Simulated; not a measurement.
# C4H13BSi: results and run times by method

C4H13BSi (SMILES CCB(C)C[SiH3]) has 19 atoms, and is taken here as neutral and with spin multiplicity 1. A run at the CCSD(T)/def2-SVP level (153 basis functions) took 27 s, on 4 threads of an Arm Neoverse V2.

Neighbour distances include: Si–C 1.90 Å, C–C 1.53 Å, B–C 1.57 to 1.58 Å, Si–H 1.49 Å. Single points, computed with an electronic-structure code. Each run used 4 threads of an Arm Neoverse V2.

| Method | Basis | Energy (hartree) | Correlation energy (hartree) | Wall time | Notes |
| --- | --- | --- | --- | --- | --- |
| MP2 | def2-TZVPP (379 functions) | −473.69346 | −0.93951 | 9.0 s | 10 frozen orbitals |
| CCSD(T) | def2-SVP (153 functions) | −473.33855 | −0.88244 | 27 s | 10 frozen orbitals |

No cost ratio is given, since the runs differ in settings.

Another geometry was used too. Neighbour distances include: Si–C 1.91 Å, C–C 1.54 Å, B–C 1.56 to 1.59 Å, Si–H 1.47 Å. Single point, run with an electronic-structure code. Settings: def2-SVP (153 functions); no search from other starts. r²SCAN-D4 took 1.9 s on 4 threads of an Arm Neoverse V2. Result: energy −474.23102 hartree.

The CCSD(T)/def2-SVP run was launched with `dft run input.yaml --threads 4 --pin off --max-ram 7830MiB --events-out events.jsonl --progress --plain --runs-dir runs`.

Each time is the wall time of a single run on a shared host, where other jobs can slow it. The times of the program are those of a development build of December 2026. Unless noted, its times include a search for a lower state from other starts. The results hold for the settings shown, and need not be converged.
